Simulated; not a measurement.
# How long does CCSD(T) take for Si2H3I?

Si2H3I has 6 atoms, and is taken here as neutral and with spin multiplicity 1. A run at the CCSD(T)/def2-TZVPP level (176 basis functions) finished in 56 s, on 2 threads of an Arm Neoverse V1. Every run below took under a minute.

Neighbour distances: Si–Si 2.11 Å, I–H 1.61 Å, Si–H 1.49 to 1.71 Å. No bond of normal length joins Si2H2 and HI, which come within 3.17 Å. Single points, computed with an electronic-structure code. Settings: def2-TZVPP (176 functions); core potential. Each run used 2 threads of an Arm Neoverse V1.

| Method | Energy (hartree) | Correlation energy (hartree) | HOMO–LUMO gap (eV) | Wall time | Notes |
| --- | --- | --- | --- | --- | --- |
| PBE-D4 | −878.10563 | – | – | 2.2 s |  |
| r²SCAN-D4 | −878.46624 | – | – | 4.9 s |  |
| B3LYP-D4 | −878.55205 | – | – | 2.9 s |  |
| PBE0-D4 | −878.17698 | – | 4.12 | 2.9 s |  |
| ωB97M-V | −878.33506 | – | – | 11 s |  |
| CCSD(T) | −876.93817 | −0.78140 | – | 56 s | 14 frozen orbitals |

On like hardware and at like settings, r²SCAN-D4 took about 2.2 times as long as PBE-D4, ωB97M-V about 4.9 times and CCSD(T) about 26 times.

The CCSD(T) run was launched with `dft run in.yaml --threads 2 --pin off --events-out ev --progress --plain --max-ram 4352MiB`.

Times are wall-clock times, each measured once on a shared host, where other jobs can slow it. The program was a development build of December 2026, and later builds may differ in speed. Unless noted, its times include a search for a lower state from other starts. Results belong to these settings; their convergence is not shown here.
